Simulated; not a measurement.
# What HF and r²SCAN cost for SnSiNH4Cl

SnSiNH4Cl has 8 atoms, and is taken here as neutral and with spin multiplicity 1. A run at the r²SCAN-D4/def2-SVP level (96 basis functions) took 4.2 s, on 1 thread of an Arm Neoverse V1. Every run below took under ten seconds.

Neighbour distances include: Sn–Cl 2.42 Å, Sn–Si 2.74 Å, Si–N 1.59 Å, Sn–H 2.12 Å. No bond of normal length joins SnSiNH2Cl, H and H, which come within 0.79 Å. Single points, run with an electronic-structure code. Hardware for each run: 1 thread of an Arm Neoverse V1.

| Method | Basis | Energy (hartree) | HOMO–LUMO gap (eV) | Wall time | Notes |
| --- | --- | --- | --- | --- | --- |
| r²SCAN-D4 | def2-SVP (96 functions) | −1020.82169 | 3.09 | 4.2 s | no search from other starts; core potential |
| HF | STO-3G (54 functions) | −6759.40475 | – | 1.0 s |  |

No cost ratio is given, since the runs differ in settings.

The r²SCAN-D4/def2-SVP run was launched with `dft run input.yaml --threads 1 --pin off --max-ram 2610MiB --events-out events.jsonl --progress --plain --runs-dir runs`.

Each time is the wall time of a single run on a shared host, where other jobs can slow it. The program was a development build of December 2026, and later builds may differ in speed. Unless noted, its times include a search for a lower state from other starts. The results hold for the settings shown, and need not be converged.
